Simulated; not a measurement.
# C3H5F3O2Si at 2 levels of theory: results, times and hardware

C3H5F3O2Si (SMILES C=C(O[SiH3])OC(F)(F)F) has 14 atoms, and is taken here as neutral and with spin multiplicity 1. A run at the r²SCAN-D4/def2-SVP level (155 basis functions) took 2.2 s, on 4 threads of an Arm Neoverse V1. Every run below took under ten seconds.

Neighbour distances include: Si–O 1.65 Å, C–F 1.33 to 1.34 Å, C–O 1.31 to 1.42 Å, C–C 1.32 Å. Single points, computed with an electronic-structure code. Each one ran with 4 threads of an Arm Neoverse V1.

| Method | Basis | Energy (hartree) | Wall time | Notes |
| --- | --- | --- | --- | --- |
| r²SCAN-D4 | def2-SVP (155 functions) | −855.99548 | 2.2 s | no search from other starts |
| HF | STO-3G (54 functions) | −842.53140 | 0.24 s |  |

No cost ratio is given, since the runs differ in settings.

The r²SCAN-D4/def2-SVP run was launched with `dft run input.yaml --threads 4 --pin off --max-ram 7830MiB --events-out events.jsonl --progress --plain --runs-dir runs`.

Times are wall-clock times, each measured once on a host shared with other jobs, which makes it rough. The program was a development build of December 2026, and later builds may differ in speed. Unless noted, its times include a search for a lower state from other starts. The results hold for the settings shown, and need not be converged.
